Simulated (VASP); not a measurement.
# Cs2TaF6 at 3 levels of theory: results, times and hardware

The system is a crystal of composition Cs2TaF6. A relaxation of cell and atoms at the r²SCAN level (9 atoms, 5×5×5 k mesh) took 84 min in VASP, with 1 MPI rank on an Intel Xeon.

Starting cell: 9 atoms, space group Fm-3m, edges of 6.234 Å, angles of 60°, 19.03 Å³ per atom. Relaxations of cell and atoms, run with VASP 6.6.1. Settings: no spin polarisation.

| Method | Basis | k mesh | Relaxed volume (Å³/atom) | Gap (eV) | Wall time | Hardware |
| --- | --- | --- | --- | --- | --- | --- |
| LDA | PAW (Cs_sv, F, Ta_pv), 600 eV | 5×5×5 | 18.68 | none | 11 min | 1 MPI rank, Intel Xeon |
| PBE | PAW (Cs_sv, F, Ta_pv), 600 eV | 4×4×4 | 22.62 | none | 9.8 min | 1 MPI rank, AMD EPYC (Zen 5) |
| r²SCAN | PAW (Cs_sv, F, Ta_pv), 660 eV | 5×5×5 | 20.90 | none | 84 min | 1 MPI rank, Intel Xeon |

No ratio to PBE is drawn for r²SCAN, since the runs differ in hardware and settings. The time of r²SCAN includes a first relaxation with PBE, which took 13 min.

Each step of the r²SCAN run was launched with `mpirun -np 1 vasp_std > vasp.out`.

Times are wall-clock times, each measured once on a shared host, where other jobs can slow it. Results belong to these settings; their convergence is not shown here.
